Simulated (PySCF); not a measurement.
# The cost of calculations on C4H6F2O4

C4H6F2O4 (SMILES COC(=O)OCOC(F)F) has 16 atoms, and is taken here as neutral and with spin multiplicity 1. An NMR calculation at the PBE0/pcSseg-1 level (200 basis functions) needed 31 s in PySCF, on 1 thread of an Arm Neoverse V1. Every run below took under a minute.

Neighbour distances: C–F 1.34 to 1.35 Å, C–O 1.20 to 1.43 Å, C–H 1.09 to 1.11 Å. NMR calculations, computed with PySCF 2.14.0 (with in-house routines). Settings: density fitting. Each run used 1 thread of an Arm Neoverse V1.
- OPBE (6-31G, 102 functions): 24 s; mean C shielding 98.5 ppm, mean H shielding 27.77 ppm, HOMO–LUMO gap 6.53 eV
- PBE0 (pcSseg-1, 200 functions; also field gradients): 31 s; mean C shielding 77.6 ppm, mean H shielding 26.64 ppm, HOMO–LUMO gap 9.58 eV

No ratio is drawn from the two times, since the runs differ in settings.

Each time is the wall time of a single run on a shared host, where other jobs can slow it. The results hold for the settings shown, and need not be converged.
